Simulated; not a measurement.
# How long does PBE0 take for C64H34?

C64H34 has 98 atoms, and is taken here with a charge of −1 and with spin multiplicity 2. A run at the PBE0-D4/def2-TZVP level (2188 basis functions) took 45 s, on one NVIDIA H100 GPU and 11 threads of an AMD EPYC 7R13 (Zen 3).

Neighbour distances: C–C 1.23 to 1.43 Å, C–H 1.08 to 1.10 Å. Single points, run with an electronic-structure code. Settings: def2-TZVP (2188 functions); unrestricted; no search from other starts; density fitting. Hardware for each run: one NVIDIA H100 GPU and 11 threads of an AMD EPYC 7R13 (Zen 3).
- PBE-D4 (started from an earlier run): 24 s; energy −2456.83007 hartree
- PBE0-D4: 45 s; energy −2456.94434 hartree
- r²SCAN0-D4 (started from an earlier run): 86 s; energy −2458.10761 hartree

No ratio to PBE-D4 is drawn for PBE0-D4 or r²SCAN0-D4, because of different settings or a start from an earlier run.

The PBE0-D4 run was launched with `dft run in.yaml --threads 11 --pin off --events-out ev --progress --plain --max-ram 174080MiB --backend cuda --devices 0, --max-vram 75GiB`.

Each time is the wall time of a single run on a host shared with other jobs, which makes it rough. The program was a development build of December 2026, and later builds may differ in speed. Results belong to these settings; their convergence is not shown here.
